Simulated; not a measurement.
# BNH4S2: results and run times by method

BNH4S2 (SMILES NB=S.S) has 8 atoms, and is taken here as neutral and with spin multiplicity 1. A run at the r²SCAN-D4/def2-SVP level (84 basis functions) finished in 1.3 s, on 2 threads of an Intel Xeon at 2.7 GHz.

Neighbour distances: B–S 1.62 Å, B–N 1.37 Å, S–H 1.33 Å, N–H 1.01 Å. No bond of normal length joins BNH2S and H2S, which come within 2.97 Å. Single points, run with an electronic-structure code. Each run used 2 threads of an Intel Xeon at 2.7 GHz.
- r²SCAN-D4 (def2-SVP, 84 functions; no search from other starts): 1.3 s; energy −878.04310 hartree
- HF (STO-3G, 32 functions): 0.20 s; energy −866.79547 hartree

No cost ratio is given, since the runs differ in settings.

The r²SCAN-D4/def2-SVP run was launched with `dft run input.yaml --threads 2 --pin off --max-ram 4350MiB --events-out events.jsonl --progress --plain --runs-dir runs`.

Times are wall-clock times, each measured once on a host shared with other jobs, which makes it rough. The program was a development build of December 2026, and later builds may differ in speed. Unless noted, its times include a search for a lower state from other starts. Results belong to these settings; their convergence is not shown here.
